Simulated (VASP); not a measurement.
The cost of calculations on Ca2H2Cl2

The system is a sheet of composition Ca2H2Cl2. A run at the HSE06 level (6 atoms, 6×6×1 k mesh) took 22 min in VASP, with 4 MPI ranks on an Intel Xeon Platinum 8375C (Ice Lake).

Cell: 6 atoms, edges of 3.709, 3.709 and 33.969 Å, angles of 90°. Single points with forces and stress, run with VASP 6.6.1. Settings: a 6×6×1 k mesh; no spin polarisation.

Method  Basis                       Gap (eV)  Largest force (eV/Å)  Wall time  Hardware
PBE     PAW (Ca_sv, Cl, H), 520 eV  3.95      0.019                 3.8 min    1 MPI rank, Intel Xeon 6975P-C (Granite Rapids)
HSE06   PAW (Ca_sv, Cl, H), 400 eV  5.16      0.016                 22 min     4 MPI ranks, Intel Xeon Platinum 8375C (Ice Lake)

No ratio is drawn from the two times, since the runs differ in hardware and settings. The time of HSE06 includes a first step with PBE, which took 51 s. A busy host probably lengthened the run of PBE.

Each step of the HSE06 run was launched with:
    mpirun -np 4 vasp_std > vasp.out

Each time is the wall time of a single run on a shared host, where other jobs can slow it. Gaps are read on the k mesh, which can miss the band edges. The results hold for the settings shown, and need not be converged.
